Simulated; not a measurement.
# How long does CCSD(T) take for C3H9BOSi?

C3H9BOSi (SMILES B[SiH](C)CC=O) has 15 atoms, and is taken here as neutral and with spin multiplicity 1. A run at the CCSD(T)/def2-SVP level (133 basis functions) finished in 55 s, on 2 threads of an AMD EPYC (Zen 3). Every run below took under a minute.

Neighbour distances include: Si–C 1.89 to 1.92 Å, B–Si 2.02 Å, C–O 1.21 Å, C–C 1.50 Å. Single points, computed with an electronic-structure code. Hardware for each run: 2 threads of an AMD EPYC (Zen 3).
- MP2 (def2-TZVPP, 323 functions; 10 frozen orbitals): 28 s; energy −508.34782 hartree, correlation energy −0.95718 hartree
- CCSD(T) (def2-SVP, 133 functions; 10 frozen orbitals): 55 s; energy −507.90850 hartree, correlation energy −0.87153 hartree

No cost ratio is given, since the runs differ in settings.

Another geometry was used too. Neighbour distances include: Si–C 1.91 to 1.96 Å, B–Si 1.96 Å, C–O 1.20 Å, C–C 1.46 Å. Single point, computed with an electronic-structure code. Settings: def2-SVP (133 functions); no search from other starts. r²SCAN-D4 took 5.7 s on 2 threads of an AMD EPYC (Zen 3). Result: energy −508.84224 hartree, HOMO–LUMO gap 2.64 eV.

The CCSD(T)/def2-SVP run was launched with `dft run input.yaml --threads 2 --pin off --max-ram 5220MiB --events-out events.jsonl --progress --plain --runs-dir runs`.

Times are wall-clock times, each measured once on a host shared with other jobs, which makes it rough. The times of the program are those of a development build of December 2026. Unless noted, its times include a search for a lower state from other starts. Results belong to these settings; their convergence is not shown here.
